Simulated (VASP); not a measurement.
# What PBE and r²SCAN cost for FeCo2In

The system is a crystal of composition FeCo2In. A run at the r²SCAN level (4 atoms, 10×10×10 k mesh) finished in 6.1 min in VASP, with 1 MPI rank on an Intel Xeon Platinum 8375C (Ice Lake).

Cell: 4 atoms, space group Fm-3m, edges of 4.033 Å, angles of 60°, 11.60 Å³ per atom. Single point, run with VASP 6.6.1. Settings: plane waves to 660 eV with PAW (Co, Fe, In_d); a 10×10×10 k mesh; no spin polarisation. r²SCAN took 6.1 min with 1 MPI rank on an Intel Xeon Platinum 8375C (Ice Lake). Result: no gap, pressure 17.2 GPa.

The time of r²SCAN includes a first step with PBE, which took 1.7 min.

Another cell: 4 atoms, space group Fm-3m, edges of 4.042 Å, angles of 60°, 11.67 Å³ per atom. Single point with populations and field gradients, computed with VASP 6.6.1. Settings: plane waves to 520 eV with PAW (Co, Fe, In_d); an 11×11×11 k mesh; spin-polarised. PBE took 5.5 min with 1 MPI rank on an Intel Xeon Platinum 8375C (Ice Lake). Result: no gap, pressure 29.6 GPa, net moment 5.01 μB.

Each step of the r²SCAN run was launched with `mpirun -np 1 vasp_std > vasp.out`.

Times are wall-clock times, each measured once on a shared host, where other jobs can slow it. Results belong to these settings; their convergence is not shown here.
